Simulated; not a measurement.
# BGeP: results and run times by method

BGeP has 3 atoms, and is taken here with a charge of +1 and with spin multiplicity 2. A run at the CCSDT(Q)/cc-pVDZ level (59 basis functions) took 2.3 min, on 1 thread of an AMD EPYC.

Neighbour distances: Ge–P 2.13 Å, B–P 1.90 Å. Single points, run with an electronic-structure code. Each one ran with 1 thread of an AMD EPYC.

| Method | Basis | Energy (hartree) | Correlation energy (hartree) | Wall time | Notes |
| --- | --- | --- | --- | --- | --- |
| PBE | cc-pVDZ (59 functions) | −2442.25851 | – | 9.5 s | unrestricted |
| revPBE | cc-pVDZ (59 functions) | −2442.54520 | – | 12 s | unrestricted |
| r²SCAN | cc-pVDZ (59 functions) | −2442.70677 | – | 9.0 s | unrestricted |
| HF | cc-pVDZ (59 functions) | −2440.38510 | – | 23 s | unrestricted |
| B3LYP | cc-pVDZ (59 functions) | −2442.82644 | – | 5.5 s | unrestricted |
| PBE0 | cc-pVDZ (59 functions) | −2442.33354 | – | 6.5 s | unrestricted |
| ωB97M-V | cc-pVDZ (59 functions) | −2442.61783 | – | 21 s | unrestricted |
| B2PLYP | cc-pVDZ (59 functions) | −2442.19140 | – | 8.5 s | 20 frozen orbitals; unrestricted |
| MP2 | cc-pVDZ (59 functions) | −2440.61925 | −0.23730 | 45 s | 15 frozen orbitals; restricted open-shell; also forces |
| RPA@PBE | cc-pVDZ (59 functions) | −2440.75783 | −0.41388 | 19 s | 20 frozen orbitals; unrestricted |
| SC-NEVPT2(7,7) | 6-31G (51 functions) | −2440.14782 | – | 38 s | frozen core; restricted open-shell; density fitting; also forces |
| CCSD(T) | cc-pVDZ (59 functions) | −2440.65068 | −0.26558 | 45 s | 20 frozen orbitals; unrestricted |
| CCSDT(Q) | cc-pVDZ (59 functions) | −2440.65491 | −0.26981 | 2.3 min | 20 frozen orbitals; unrestricted |

No ratio to PBE/cc-pVDZ is drawn for the higher levels, because of different settings or searches for a lower state. CCSDT(Q)/cc-pVDZ lies 4.23 millihartree below CCSD(T)/cc-pVDZ. A busy host probably lengthened the run of HF/cc-pVDZ.

The CCSDT(Q)/cc-pVDZ run was launched with `dft run in.yaml --threads 1 --pin off --events-out ev --progress --plain --max-ram 2393MiB`.

Each time is the wall time of a single run on a shared host, where other jobs can slow it. The program was a development build of December 2026, and later builds may differ in speed. Unless noted, its times include a search for a lower state from other starts. The results hold for the settings shown, and need not be converged.
